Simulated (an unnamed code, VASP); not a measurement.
# WS at 8 levels of theory: results, times and hardware

The system is a crystal of composition WS. A run at the HSE06 level (2 atoms, 6×6×6 k mesh) finished in 31 min in VASP, with 4 MPI ranks on an Intel Xeon Platinum 8375C (Ice Lake).

Cell: 2 atoms, space group Fm-3m, edges of 3.465 Å, angles of 60°, 14.70 Å³ per atom. Single points with populations, computed with VASP 6.6.1. Settings: spin-polarised.

| Method | Basis | k mesh | Gap (eV) | Pressure (GPa) | Net moment (μB) | Wall time | Hardware |
| --- | --- | --- | --- | --- | --- | --- | --- |
| PBEsol | PAW (S, W_sv), 520 eV | 14×14×14 | none | 0.6 | 0.00 | 57 s | 1 MPI rank, Intel Xeon 6975P-C (Granite Rapids) |
| r²SCAN | PAW (S, W_sv), 520 eV | 14×14×14 | none | 4.9 | 0.00 | 3.9 min | 1 MPI rank, Intel Xeon 6975P-C (Granite Rapids) |
| HSE06 | PAW (S, W_sv), 400 eV | 6×6×6 | none | 0.2 | 0.57 | 31 min | 4 MPI ranks, Intel Xeon Platinum 8375C (Ice Lake) |

No ratio to PBEsol is drawn for r²SCAN or HSE06, since the runs differ in hardware or settings. The times of r²SCAN and HSE06 include a first step with PBE, which took 42 s and 12 s.

Another cell: 2 atoms, space group I4/mmm, edges of 3.927 Å, angles of 113.4°, 113.4° and 101.9°, 23.02 Å³ per atom. Single points with forces and stress, computed with the unnamed code. Settings: a 5×5×5 k mesh; no spin polarisation.

| Method | Basis | Gap (eV) | Pressure (GPa) |
| --- | --- | --- | --- |
| PBE | all-electron LAPW | none | −22.8 |
| HF | PAW, 420 eV | none | −18.5 |
| B3LYP | PAW, 420 eV | none | −19.8 |

No ratio to PBE is drawn for B3LYP, since the runs differ in hardware and settings.

Starting cell: 2 atoms, space group Fm-3m, edges of 3.374 Å, angles of 60°, 13.59 Å³ per atom. Relaxations of cell and atoms, run with VASP 6.6.1. Further output: populations. Settings: an 8×8×8 k mesh; spin-polarised.

| Method | Basis | Relaxed volume (Å³/atom) | Gap (eV) | Wall time | Hardware | Notes |
| --- | --- | --- | --- | --- | --- | --- |
| PBE+U | PAW (S, W_sv), 500 eV | 15.87 | none | 4.5 min | 1 MPI rank, AMD EPYC (Zen 3) | U = 6.2 eV on W |
| r²SCAN+U | PAW (S, W_sv), 600 eV | 16.21 | none | 14 min | 1 MPI rank, Intel Xeon Platinum 8375C (Ice Lake) | U = 6.2 eV on W |

No cost ratio is given, since the runs differ in hardware and settings. The time of r²SCAN+U includes a first step with PBE, which took 1.9 min.

Starting cell: 2 atoms, space group I4/mmm, edges of 3.927 Å, angles of 113.4°, 113.4° and 101.9°, 23.02 Å³ per atom. Relaxation of cell and atoms, run with the unnamed code. Settings: plane waves to 420 eV with PAW; a 5×5×5 k mesh; no spin polarisation; HSE06. Result: relaxed volume 14.87 Å³/atom, no gap.

Each step of the HSE06 (VASP) run was launched with `mpirun -np 4 vasp_std > vasp.out`.

Times are wall-clock times, each measured once on a shared host, where other jobs can slow it. Results belong to these settings; their convergence is not shown here.
